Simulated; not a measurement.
# The cost of calculations on HfGe3O8

The system is a crystal of composition HfGe3O8. A run at the HSE06 level (12 atoms, 4×4×4 k mesh) needed 1.8 min, on one NVIDIA H100 GPU and 2 threads of an AMD EPYC 7R13 (Zen 3).

Cell: 12 atoms, space group P2, edges of 4.890, 4.530 and 5.354 Å, angles of 90°, 90° and 87.2°, 9.87 Å³ per atom. Single points with forces, stress and bands on a path, computed with an electronic-structure code. Settings: no spin polarisation. Each run used one NVIDIA H100 GPU and 2 threads of an AMD EPYC 7R13 (Zen 3).
- PBE (plane waves to 420 eV with PAW; 6×6×6 mesh): 19 s; gap 2.78 eV, pressure 9.4 GPa, largest force 0.258 eV/Å
- r²SCAN (plane waves to 500 eV with PAW; 6×6×6 mesh; also fields on a grid): 13 s; gap 3.45 eV, pressure 0.0 GPa, largest force 0.003 eV/Å
- HSE06 (plane waves to 420 eV with PAW; 4×4×4 mesh): 1.8 min; gap 4.59 eV, pressure −1.0 GPa, largest force 0.127 eV/Å
- PBE0 (plane waves to 420 eV with PAW; 4×4×4 mesh): 2.7 min; gap 5.32 eV, pressure −1.0 GPa, largest force 0.134 eV/Å

No ratio to PBE is drawn for r²SCAN, HSE06 or PBE0, since the runs differ in settings.

Starting cell: 12 atoms, space group P2, edges of 4.953, 4.587 and 5.430 Å, angles of 90°, 90° and 87.3°, 10.27 Å³ per atom. Relaxation of cell and atoms, run with an electronic-structure code. Settings: plane waves to 500 eV with PAW; a 6×6×4 k mesh; no spin polarisation. r²SCAN took 28 s on one NVIDIA H100 GPU and 2 threads of an AMD EPYC 7R13 (Zen 3). Result: relaxed volume 9.87 Å³/atom, gap 3.45 eV.

Times are wall-clock times, each measured once on a host shared with other jobs, which makes it rough. Other jobs may have used the GPU too. The program was a development build of December 2026, and later builds may differ in speed. Gaps are read on the k mesh, which can miss the band edges. The results hold for the settings shown, and need not be converged.
